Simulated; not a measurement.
# C34H30Se6Si2 at 3 levels of theory: results, times and hardware

C34H30Se6Si2 (SMILES C[Si](C)(C)C#Cc1ccc(-c2ccc(-c3ccc(-c4ccc(-c5ccc(-c6ccc(C#C[Si](C)(C)C)[se]6)[se]5)[se]4)[se]3)[se]2)[se]1) has 72 atoms, and is taken here as neutral and with spin multiplicity 1. A run at the PBE0-D4/def2-SVP level (854 basis functions) needed 9.5 s, on one NVIDIA H100 GPU and 4 threads of an AMD EPYC 7R13 (Zen 3), building on an earlier run. Every run below took under ten seconds.

Neighbour distances: C–Se 1.89 to 1.90 Å, Si–C 1.85 to 1.89 Å, C–C 1.24 to 1.44 Å, C–H 1.10 to 1.11 Å. Single points, run with an electronic-structure code. Settings: def2-SVP (854 functions); no search from other starts; density fitting; started from an earlier run. Each run used one NVIDIA H100 GPU and 4 threads of an AMD EPYC 7R13 (Zen 3).
- PBE-D4: 4.5 s; energy −16295.04875 hartree, HOMO–LUMO gap 1.35 eV
- r²SCAN-D4 (also forces): 7.5 s; energy −16298.24970 hartree, HOMO–LUMO gap 1.45 eV, dipole 0.92 D
- PBE0-D4 (also forces): 9.5 s; energy −16295.64952 hartree, HOMO–LUMO gap 2.52 eV, dipole 0.92 D

No ratio to PBE-D4 is drawn for r²SCAN-D4 or PBE0-D4, since the runs differ in settings.

The PBE0-D4 run was launched with `dft run in.yaml --threads 4 --pin off --events-out ev --progress --plain --max-ram 41984MiB --backend cuda --devices 0, --max-vram 37GiB`.

Each time is the wall time of a single run on a host shared with other jobs, which makes it rough. Other jobs may have used the GPU too. The program was a development build of December 2026, and later builds may differ in speed. Results belong to these settings; their convergence is not shown here.
